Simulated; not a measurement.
# What PBE and HSE06 cost for Sn2SeS

The system is a crystal of composition Sn2SeS. A run at the HSE06 level (8 atoms, 4×4×2 k mesh) finished in 4.3 min, on 4 threads of an Arm Neoverse V1. Every run below took under ten minutes.

Cell: 8 atoms, space group Pmc2_1, edges of 4.040, 4.530 and 11.383 Å, angles of 90°, 26.04 Å³ per atom. Single points with forces, stress and bands on a path, run with an electronic-structure code. Settings: no spin polarisation. Each one ran with 4 threads of an Arm Neoverse V1.
- PBE (plane waves to 420 eV with PAW; 6×6×2 mesh): 31 s; gap 0.59 eV, pressure 2.1 GPa, largest force 0.198 eV/Å
- r²SCAN (plane waves to 500 eV with PAW; 6×6×2 mesh): 27 s; gap 0.79 eV, pressure 0.9 GPa, largest force 0.025 eV/Å
- HSE06 (plane waves to 420 eV with PAW; 4×4×2 mesh): 4.3 min; gap 1.15 eV, pressure 0.4 GPa, largest force 0.081 eV/Å
- PBE0 (plane waves to 420 eV with PAW; 4×4×2 mesh; also fields on a grid): 4.5 min; gap 1.74 eV, pressure 0.4 GPa, largest force 0.106 eV/Å

No ratio to PBE is drawn for r²SCAN, HSE06 or PBE0, since the runs differ in settings.

Starting cell: 8 atoms, space group Pmc2_1, edges of 4.076, 4.309 and 11.316 Å, angles of 90°, 24.84 Å³ per atom. Relaxation of cell and atoms, computed with an electronic-structure code. Further output: fields on a grid. Settings: plane waves to 500 eV with PAW; a 6×6×2 k mesh; no spin polarisation. r²SCAN+rVV10 took 4.8 min on 2 threads of an AMD EPYC 7R13 (Zen 3). Result: relaxed volume 26.06 Å³/atom, gap 0.77 eV.

The HSE06 run was launched with `dft run input.yaml --threads 4 --pin off --max-ram 5529MiB --backend cpu --events-out ev --progress --plain --runs-dir out`.

Each time is the wall time of a single run on a shared host, where other jobs can slow it. The times of the program are those of a development build of December 2026. Gaps are read on the k mesh, which can miss the band edges. The results hold for the settings shown, and need not be converged.
